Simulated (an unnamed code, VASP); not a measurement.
# RbAg3O2 at 2 levels of theory: results, times and hardware

The system is a crystal of composition RbAg3O2. A relaxation of cell and atoms at the r²SCAN+rVV10 level (6 atoms, 6×6×4 k mesh) needed 1.9 min in the unnamed code, on 2 threads of an Intel Xeon Platinum 8259CL (Cascade Lake).

Starting cell: 6 atoms, space group P-3m1, edges of 5.624, 5.624 and 5.132 Å, angles of 90°, 90° and 120°, 23.43 Å³ per atom. Relaxation of cell and atoms, computed with the unnamed code. Settings: plane waves to 500 eV with PAW; a 6×6×4 k mesh; no spin polarisation. r²SCAN+rVV10 took 1.9 min on 2 threads of an Intel Xeon Platinum 8259CL (Cascade Lake). Result: relaxed volume 20.83 Å³/atom, gap 1.49 eV.

The cell is the same as at the start above. Single point with forces, stress and fields on a grid, computed with VASP 6.6.1. Settings: plane waves to 600 eV with PAW (Ag, O, Rb_sv); a 6×6×4 k mesh; no spin polarisation. PBEsol result: gap 1.28 eV, pressure −0.1 GPa.

The r²SCAN+rVV10 run was launched with `dft run input.yaml --threads 2 --pin off --max-ram 2211MiB --backend cpu --events-out ev --progress --plain --runs-dir out`.

Times are wall-clock times, each measured once on a shared host, where other jobs can slow it. The unnamed code was a development build of December 2026, and later builds may differ in speed. Gaps are read on the k mesh, which can miss the band edges. The results hold for the settings shown, and need not be converged.
